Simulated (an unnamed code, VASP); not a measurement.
The cost of calculations on RhPb

The system is a crystal of composition RhPb. A relaxation of cell and atoms at the r²SCAN level (2 atoms, 6×6×6 k mesh) needed 15 s in the unnamed code, on 1 thread of an Arm Neoverse V1.

Starting cell: 2 atoms, space group Pm-3m, edges of 3.127 Å, angles of 90°, 15.29 Å³ per atom. Relaxation of cell and atoms, run with the unnamed code. Settings: plane waves to 500 eV with PAW; a 6×6×6 k mesh; no spin polarisation. r²SCAN took 15 s on 1 thread of an Arm Neoverse V1. Result: relaxed volume 18.69 Å³/atom, no gap.

Another cell: 2 atoms, space group Pm-3m, edges of 3.382 Å, angles of 90°, 19.33 Å³ per atom. Single point, computed with VASP 6.6.1. Settings: plane waves to 500 eV with PAW (Pb_d, Rh_pv); a 12×12×12 k mesh; no spin polarisation; PBE. Result: no gap, pressure 0.1 GPa.

The r²SCAN run was launched with:
    dft run input.yaml --threads 1 --pin off --max-ram 2560MiB --backend cpu --events-out ev --progress --plain --runs-dir out

Each time is the wall time of a single run on a host shared with other jobs, which makes it rough. The times of the unnamed code are those of a development build of December 2026. Results belong to these settings; their convergence is not shown here.
